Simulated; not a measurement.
# How long does r²SCAN take for C5H7Al?

C5H7Al (SMILES C#C[CH]([AlH2])C=C) has 13 atoms, and is taken here as neutral and with spin multiplicity 1. A run at the r²SCAN-D4/def2-SVP level (123 basis functions) finished in 2.5 s, on 2 threads of an Intel Xeon at 2.7 GHz. Every run below took under ten seconds.

Neighbour distances: Al–C 2.03 Å, C–C 1.20 to 1.49 Å, Al–H 1.55 Å, C–H 1.05 to 1.09 Å. Single points, computed with an electronic-structure code. Each one ran with 2 threads of an Intel Xeon at 2.7 GHz.

| Method | Basis | Energy (hartree) | Wall time | Notes |
| --- | --- | --- | --- | --- |
| r²SCAN-D4 | def2-SVP (123 functions) | −436.67581 | 2.5 s | no search from other starts |
| HF | STO-3G (41 functions) | −429.96148 | 0.39 s |  |

No cost ratio is given, since the runs differ in settings.

The r²SCAN-D4/def2-SVP run was launched with `dft run input.yaml --threads 2 --pin off --max-ram 4350MiB --events-out events.jsonl --progress --plain --runs-dir runs`.

Each time is the wall time of a single run on a host shared with other jobs, which makes it rough. The program was a development build of December 2026, and later builds may differ in speed. Unless noted, its times include a search for a lower state from other starts. Results belong to these settings; their convergence is not shown here.
